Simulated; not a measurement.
# Timings for Ge3H8: PBE, CCSD(T) and more

Ge3H8 has 11 atoms, and is taken here with a charge of +1 and with spin multiplicity 2. A run at the CCSD(T)/def2-SVP level (136 basis functions) took 1.8 min, on 4 threads of an Arm Neoverse V1, building on an earlier run. Every run below took under five minutes.

Neighbour distances: Ge–Ge 2.42 Å, Ge–H 1.54 Å. Single points, computed with an electronic-structure code. Settings: unrestricted; no search from other starts; started from an earlier run. Each one ran with 4 threads of an Arm Neoverse V1.
- PBE-D4 (def2-TZVP, 192 functions): 4.8 s; energy −6234.51294 hartree
- r²SCAN-D4 (def2-TZVP, 192 functions): 12 s; energy −6235.44021 hartree
- PBE0-D4 (def2-TZVP, 192 functions): 8.5 s; energy −6234.68057 hartree
- CCSD(T) (def2-SVP, 136 functions; 27 frozen orbitals): 1.8 min; energy −6230.37413 hartree, correlation energy −0.74575 hartree

No ratio to PBE-D4/def2-TZVP is drawn for r²SCAN-D4/def2-TZVP, PBE0-D4/def2-TZVP or CCSD(T)/def2-SVP, because of different settings or a start from an earlier run.

The CCSD(T)/def2-SVP run was launched with `dft run in.yaml --threads 4 --pin off --events-out ev --progress --plain --max-ram 3916MiB`.

Each time is the wall time of a single run on a host shared with other jobs, which makes it rough. The times of the program are those of a development build of December 2026. The results hold for the settings shown, and need not be converged.
